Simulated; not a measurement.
The cost of calculations on Sr5Ca3F16

The system is a periodic cell of composition Sr5Ca3F16. A run at the r²SCAN level (96 atoms, 1×1×1 shifted k mesh) took 10 s, on one NVIDIA H100 GPU and 4 threads of an AMD EPYC 7R13 (Zen 3).

Cell: 96 atoms, space group P1, edges of 11.269 Å, angles of 90°, 14.91 Å³ per atom. Single point with forces, populations and analysis of states, computed with an electronic-structure code. Settings: plane waves to 500 eV with PAW; a 1×1×1 shifted k mesh; no spin polarisation; symmetry off. r²SCAN took 10 s on one NVIDIA H100 GPU and 4 threads of an AMD EPYC 7R13 (Zen 3). Result: gap 8.19 eV, largest force 0.050 eV/Å.

Starting cell: 96 atoms, space group P1, edges of 11.261 Å, angles of 90°, 14.88 Å³ per atom. Relaxation of the atoms and part of the cell, computed with an electronic-structure code. Further output: populations and fields on a grid. Settings: plane waves to 420 eV with PAW; a 1×1×1 shifted k mesh; no spin polarisation; symmetry off. PBEsol took 8.2 s on one NVIDIA H100 GPU and 4 threads of an AMD EPYC 7R13 (Zen 3). Result: relaxed volume 14.91 Å³/atom, gap 7.41 eV.

The r²SCAN run was launched with:
    dft run in.yaml --threads 4 --pin off --max-ram 42750MiB --runs-dir r --events-out ev --progress --plain --backend cuda --devices 0, --max-vram 37GiB

Each time is the wall time of a single run on a shared host, where other jobs can slow it. Other jobs may have used the GPU too. The times of the program are those of a development build of December 2026. Gaps are read on the k mesh, which can miss the band edges. The results hold for the settings shown, and need not be converged.
